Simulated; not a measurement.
# C2H2NaO at 6 levels of theory: results, times and hardware

C2H2NaO has 6 atoms, and is taken here with a charge of −1 and with spin multiplicity 1. A run at the CCSD(T)/def2-TZVPPD level (183 basis functions) needed 64 s, on 2 threads of an Arm Neoverse V2.

Neighbour distances include: Na–C 2.39 Å, C–O 1.31 Å, C–C 1.32 Å, Na–H 2.02 Å. Single points, computed with an electronic-structure code. Settings: def2-TZVPPD (183 functions). Each one ran with 2 threads of an Arm Neoverse V2.
- PBE-D4: 2.6 s; energy −314.58660 hartree
- r²SCAN-D4: 3.8 s; energy −314.75714 hartree
- B3LYP-D4: 2.8 s; energy −314.90186 hartree
- PBE0-D4: 2.4 s; energy −314.58974 hartree, HOMO–LUMO gap 3.44 eV
- ωB97M-V: 10 s; energy −314.80309 hartree
- CCSD(T) (4 frozen orbitals): 64 s; energy −314.32297 hartree, correlation energy −0.79610 hartree

With matching settings and hardware, r²SCAN-D4 took about 1.5 times as long as PBE-D4, ωB97M-V about 3.9 times and CCSD(T) about 25 times.

The CCSD(T) run was launched with `dft run in.yaml --threads 2 --pin off --events-out ev --progress --plain --max-ram 4352MiB`.

Times are wall-clock times, each measured once on a host shared with other jobs, which makes it rough. The times of the program are those of a development build of December 2026. Unless noted, its times include a search for a lower state from other starts. Results belong to these settings; their convergence is not shown here.
